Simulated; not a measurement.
# AlH3O3: results and run times by method

The system is a periodic cell of composition AlH3O3. A run at the r²SCAN level (28 atoms, 5×4×4 k mesh) took 75 s, on 1 thread of an Intel Xeon 6975P-C (Granite Rapids). Every run below took under five minutes.

Cell: 28 atoms, space group P1, edges of 5.173, 6.323 and 6.753 Å, angles of 83.6°, 85° and 81.3°, 7.73 Å³ per atom. Single points with forces, stress, populations and field gradients, run with an electronic-structure code. Settings: a 5×4×4 k mesh; no spin polarisation. Hardware for each run: 1 thread of an Intel Xeon 6975P-C (Granite Rapids).

| Method | Basis | Gap (eV) | Pressure (GPa) | Largest force (eV/Å) | Wall time | Notes |
| --- | --- | --- | --- | --- | --- | --- |
| PBE | PAW, 420 eV | 5.02 | 0.2 | 0.303 | 46 s | also fields on a grid |
| r²SCAN | PAW, 500 eV | 5.67 | −5.0 | 0.692 | 75 s |  |

No cost ratio is given, since the runs differ in settings.

The r²SCAN run was launched with `dft run input.yaml --threads 1 --pin off --max-ram 2560MiB --backend cpu --events-out ev --progress --plain --runs-dir out`.

Each time is the wall time of a single run on a shared host, where other jobs can slow it. The times of the program are those of a development build of December 2026. Gaps are read on the k mesh, which can miss the band edges. Results belong to these settings; their convergence is not shown here.
